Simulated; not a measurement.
# Timings for Sn5F10: PBE and PBE0

Sn5F10 has 15 atoms, and is taken here with a charge of +1 and with spin multiplicity 2. A run at the PBE0-D4/def2-SVP level (270 basis functions) needed 93 s, on 4 threads of an Arm Neoverse N1. Every run below took under five minutes.

Neighbour distances: Sn–Sn 3.38 Å, Sn–F 2.13 to 2.44 Å. Single points, run with an electronic-structure code. Settings: def2-SVP (270 functions); unrestricted; no search from other starts; core potential. Each one ran with 4 threads of an Arm Neoverse N1.
- PBE-D4 (started from an earlier run): 94 s; energy −2068.56605 hartree
- PBE0-D4: 93 s; energy −2068.53243 hartree

No ratio is drawn from the two times, since the runs differ in settings.

The PBE0-D4 run was launched with `dft run in.yaml --threads 4 --pin off --events-out ev --progress --plain --max-ram 6963MiB`.

Times are wall-clock times, each measured once on a host shared with other jobs, which makes it rough. The program was a development build of December 2026, and later builds may differ in speed. The results hold for the settings shown, and need not be converged.
